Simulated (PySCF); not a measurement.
C4H5N2 at 3 levels of theory: results, times and hardware

C4H5N2 (SMILES Cn1[c-]ncc1) has 11 atoms, and is taken here with a charge of −1 and with spin multiplicity 1. A run at the PBE0-D3(BJ)/ma-def2-TZVP level (240 basis functions) took 18 s in PySCF, on 1 thread of an Arm Neoverse N1. Every run below took under a minute.

Neighbour distances: C–N 1.35 to 1.43 Å, C–C 1.38 Å, C–H 1.09 to 1.11 Å. Single points, computed with PySCF 2.14.0 (with in-house routines). Settings: ma-def2-TZVP (240 functions); density fitting. Each run used 1 thread of an Arm Neoverse N1.

Method       Energy (hartree)  HOMO–LUMO gap (eV)  Wall time
OPBE         −264.87802        1.36                40 s
PBE-D3(BJ)   −264.67943        1.60                40 s
PBE0-D3(BJ)  −264.68755        3.20                18 s

With matching settings and hardware, PBE0-D3(BJ) took about 0.45 times as long as PBE-D3(BJ). A ratio under one can come from fewer iterations or a quieter host. The highest filled level lies above zero in at least one run, where the extra charge is then held only by the finite basis.

Each time is the wall time of a single run on a host shared with other jobs, which makes it rough. The results hold for the settings shown, and need not be converged.
